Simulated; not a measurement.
The cost of calculations on C2Cl2O

C2Cl2O has 5 atoms, and is taken here with a charge of −1 and with spin multiplicity 2. A run at the r²SCAN0-D3(BJ)-ATM/aug-pcseg-2 level (238 basis functions) took 21 s, on 2 threads of an AMD EPYC 9R45 (Zen 5).

Neighbour distances: C–Cl 1.71 Å, C–O 1.16 Å, C–C 1.31 Å. Single point, run with an electronic-structure code. Settings: ANO-RCC-VTZP (158 functions); unrestricted. wPBEh took 3.6 s on 2 threads of an AMD EPYC 9R45 (Zen 5). Result: energy −1074.40480 hartree.

Another geometry was used too. Neighbour distances: C–Cl 1.68 to 1.69 Å, C–O 1.19 Å, C–C 1.31 Å. The geometry need not be a minimum. Single point, computed with an electronic-structure code. Settings: aug-pcseg-2 (238 functions); unrestricted. r²SCAN0-D3(BJ)-ATM took 21 s on 2 threads of an AMD EPYC 9R45 (Zen 5). Result: energy −1071.71892 hartree.

The r²SCAN0-D3(BJ)-ATM/aug-pcseg-2 run was launched with:
    dft run in.yaml --threads 2 --pin off --events-out ev --progress --plain --max-ram 4352MiB

Each time is the wall time of a single run on a host shared with other jobs, which makes it rough. The times of the program are those of a development build of December 2026. Unless noted, its times include a search for a lower state from other starts. The results hold for the settings shown, and need not be converged.
